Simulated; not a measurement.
# The cost of calculations on CHFSSe

CHFSSe (SMILES FSC=[Se]) has 5 atoms, and is taken here as neutral and with spin multiplicity 1. A run at the r²SCAN-D4/def2-SVP level (83 basis functions) finished in 1.9 s, on 1 thread of an Arm Neoverse V2. Every run below took under ten seconds.

Neighbour distances: C–Se 1.76 Å, S–F 1.65 Å, C–S 1.70 Å, C–H 1.08 Å. Single points, run with an electronic-structure code. Each run used 1 thread of an Arm Neoverse V2.

| Method | Basis | Energy (hartree) | Wall time | Notes |
| --- | --- | --- | --- | --- |
| r²SCAN-D4 | def2-SVP (83 functions) | −2937.61735 | 1.9 s | no search from other starts |
| HF | STO-3G (38 functions) | −2902.67373 | 0.24 s |  |

No ratio is drawn from the two times, since the runs differ in settings.

The r²SCAN-D4/def2-SVP run was launched with `dft run input.yaml --threads 1 --pin off --max-ram 2610MiB --events-out events.jsonl --progress --plain --runs-dir runs`.

Times are wall-clock times, each measured once on a host shared with other jobs, which makes it rough. The times of the program are those of a development build of December 2026. Unless noted, its times include a search for a lower state from other starts. Results belong to these settings; their convergence is not shown here.
